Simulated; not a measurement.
# Timings for CH4BClSi: LC-ωPBE, RPA@r²SCAN and more

CH4BClSi has 8 atoms, and is taken here with a charge of +1 and with spin multiplicity 2. A run at the RPA@r²SCAN/ANO-RCC-VTZP level (184 basis functions) finished in 33 s, on 2 threads of an Arm Neoverse V2. Every run below took under a minute.

Neighbour distances include: B–Cl 1.73 Å, Si–C 1.96 Å, B–Si 1.93 Å, B–C 1.51 Å. Single points, run with an electronic-structure code. Settings: unrestricted. Hardware for each run: 2 threads of an Arm Neoverse V2.
- LC-ωPBE (cc-pVTZ-DK, 184 functions): 6.5 s; energy −816.53532 hartree
- ωB97X (6-31++G**, 104 functions; also forces): 53 s; energy −814.64561 hartree
- RPA@r²SCAN (ANO-RCC-VTZP, 184 functions; no frozen orbitals): 33 s; energy −816.13904 hartree, correlation energy −1.09072 hartree

No ratio to LC-ωPBE/cc-pVTZ-DK is drawn for RPA@r²SCAN/ANO-RCC-VTZP, since the runs differ in settings.

The RPA@r²SCAN/ANO-RCC-VTZP run was launched with `dft run in.yaml --threads 2 --pin off --events-out ev --progress --plain --max-ram 4352MiB`.

Each time is the wall time of a single run on a host shared with other jobs, which makes it rough. The times of the program are those of a development build of December 2026. Unless noted, its times include a search for a lower state from other starts. Results belong to these settings; their convergence is not shown here.
